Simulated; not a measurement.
# How long does CCSDT(Q) take for Al2H2?

Al2H2 has 4 atoms, and is taken here with a charge of +1 and with spin multiplicity 4, which need not be its ground state. A run at the CCSDT(Q)/cc-pVTZ level (96 basis functions) needed 29 s, on one NVIDIA H100 GPU and 2 threads of an AMD EPYC 7R13 (Zen 3). Every run below took under five minutes.

Neighbour distances: Al–Al 2.55 Å, Al–H 1.59 Å. Single points, run with an electronic-structure code.

| Method | Basis | Energy (hartree) | Correlation energy (hartree) | Wall time | Hardware | Notes |
| --- | --- | --- | --- | --- | --- | --- |
| PBE | cc-pVTZ (96 functions) | −485.33220 | – | 23 s | 1 × NVIDIA H100 + 2 threads, AMD EPYC 7R13 (Zen 3) | unrestricted |
| r²SCAN | cc-pVTZ (96 functions) | −485.55824 | – | 27 s | 1 × NVIDIA H100 + 2 threads, AMD EPYC 7R13 (Zen 3) | unrestricted |
| HF | cc-pVTZ (96 functions) | −484.61735 | – | 7.5 s | 1 thread, AMD EPYC 7R13 (Zen 3) | unrestricted |
| B3LYP | cc-pVTZ (96 functions) | −485.64664 | – | 12 s | 1 × NVIDIA H100 + 2 threads, AMD EPYC 7R13 (Zen 3) | unrestricted |
| HSE06 | cc-pVTZ (96 functions) | −485.36339 | – | 9.0 s | 1 × NVIDIA H100 + 2 threads, AMD EPYC 7R13 (Zen 3) | unrestricted |
| PBE0 | cc-pVTZ (96 functions) | −485.37545 | – | 11 s | 1 × NVIDIA H100 + 2 threads, AMD EPYC 7R13 (Zen 3) | unrestricted |
| B2PLYP | cc-pVTZ (96 functions) | −485.36269 | – | 9.5 s | 1 × NVIDIA H100 + 2 threads, AMD EPYC 7R13 (Zen 3) | 10 frozen orbitals; unrestricted |
| MP2 | 6-31G (30 functions) | −484.57268 | −0.04324 | 1.2 s | 1 thread, Arm Neoverse N1 | no frozen orbitals; unrestricted |
| FIC-NEVPT4(SD)(7,6) | STO-3G (20 functions) | −478.84843 | – | 3.0 s | 1 thread, Arm Neoverse N1 | frozen core; restricted open-shell |
| CCSD(T) | cc-pVTZ (96 functions) | −484.72605 | −0.10869 | 20 s | 1 × NVIDIA H100 + 2 threads, AMD EPYC 7R13 (Zen 3) | 10 frozen orbitals; unrestricted |
| CCSD(T) | def2-QZVPP (200 functions) | −484.73778 | −0.11299 | 22 s | 1 × NVIDIA H100 + 2 threads, AMD EPYC 7R13 (Zen 3) | 10 frozen orbitals; unrestricted |
| CCSDT(Q) | cc-pVTZ (96 functions) | −484.72753 | −0.11017 | 29 s | 1 × NVIDIA H100 + 2 threads, AMD EPYC 7R13 (Zen 3) | 10 frozen orbitals; unrestricted |
| CCSDTQ | cc-pVDZ (46 functions) | −484.69309 | −0.09554 | 27 s | 1 × NVIDIA H100 + 2 threads, AMD EPYC 7R13 (Zen 3) | 10 frozen orbitals; unrestricted |
| full CI | cc-pVDZ (46 functions) | −484.69306 | – | 68 s | 1 × NVIDIA H100 + 2 threads, AMD EPYC 7R13 (Zen 3) | 10 frozen orbitals; restricted open-shell |

No ratio to PBE/cc-pVTZ is drawn for the higher levels, because of different hardware or settings or searches for a lower state. CCSDT(Q)/cc-pVTZ lies 1.48 millihartree below CCSD(T)/cc-pVTZ.

The CCSDT(Q)/cc-pVTZ run was launched with `dft run in.yaml --threads 2 --pin off --events-out ev --progress --plain --max-ram 24576MiB --backend cuda --devices 0, --max-vram 18GiB`.

Each time is the wall time of a single run on a host shared with other jobs, which makes it rough. Other jobs may have used the GPU too. The times of the program are those of a development build of December 2026. Unless noted, its times include a search for a lower state from other starts. Results belong to these settings; their convergence is not shown here.
